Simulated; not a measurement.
# Timings for CLiN: r²SCAN, CCSD(T) and more

CLiN (SMILES [Li][C]#N) has 3 atoms, and is taken here as neutral and with spin multiplicity 1. A run at the CCSD(T)/def2-QZVPP level (149 basis functions) took 8.4 s, on 1 thread of an Arm Neoverse V1. Every run below took under ten seconds.

Neighbour distances: C–N 1.15 Å, Li–C 1.86 Å. Single points, run with an electronic-structure code. Hardware for each run: 1 thread of an Arm Neoverse V1.

| Method | Basis | Energy (hartree) | Wall time | Notes |
| --- | --- | --- | --- | --- |
| r²SCAN-D4 | def2-SVP (37 functions) | −100.23274 | 0.78 s | no search from other starts |
| HF | STO-3G (15 functions) | −98.45431 | 0.06 s |  |

No ratio is drawn from the two times, since the runs differ in settings.

Another geometry was used too. Neighbour distances: C–N 1.17 Å, Li–C 1.91 Å. Single point, computed with an electronic-structure code. Settings: def2-QZVPP (149 functions). CCSD(T) (2 frozen orbitals) took 8.4 s on 1 thread of an Arm Neoverse V1. Result: energy −100.23790 hartree, correlation energy −0.42136 hartree.

The CCSD(T)/def2-QZVPP run was launched with `dft run input.yaml --threads 1 --pin off --max-ram 2610MiB --events-out events.jsonl --progress --plain --runs-dir runs`.

Times are wall-clock times, each measured once on a host shared with other jobs, which makes it rough. The program was a development build of December 2026, and later builds may differ in speed. Unless noted, its times include a search for a lower state from other starts. Results belong to these settings; their convergence is not shown here.
